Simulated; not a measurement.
# What PBE and r²SCAN cost for Hf4Te

The system is a crystal of composition Hf4Te. A run at the r²SCAN level (10 atoms, 12×12×2 k mesh) finished in 2.3 min, on 1 thread of an Intel Xeon at 2.7 GHz. Every run below took under five minutes.

Cell: 10 atoms, space group P6_3/mmc, edges of 3.413, 3.413 and 23.004 Å, angles of 90°, 90° and 120°, 23.21 Å³ per atom. Single points with forces and stress, run with an electronic-structure code. Settings: no spin polarisation. Hardware for each run: 1 thread of an Intel Xeon at 2.7 GHz.
- PBE (plane waves to 420 eV with PAW; 6×6×1 mesh): 16 s; no gap, pressure 0.2 GPa, largest force 0.045 eV/Å
- r²SCAN (plane waves to 500 eV with PAW; 12×12×2 mesh): 2.3 min; no gap, pressure −0.9 GPa, largest force 0.106 eV/Å

No ratio is drawn from the two times, since the runs differ in settings.

The r²SCAN run was launched with `dft run input.yaml --threads 1 --pin off --max-ram 2560MiB --backend cpu --events-out ev --progress --plain --runs-dir out`.

Each time is the wall time of a single run on a shared host, where other jobs can slow it. The times of the program are those of a development build of December 2026. The results hold for the settings shown, and need not be converged.
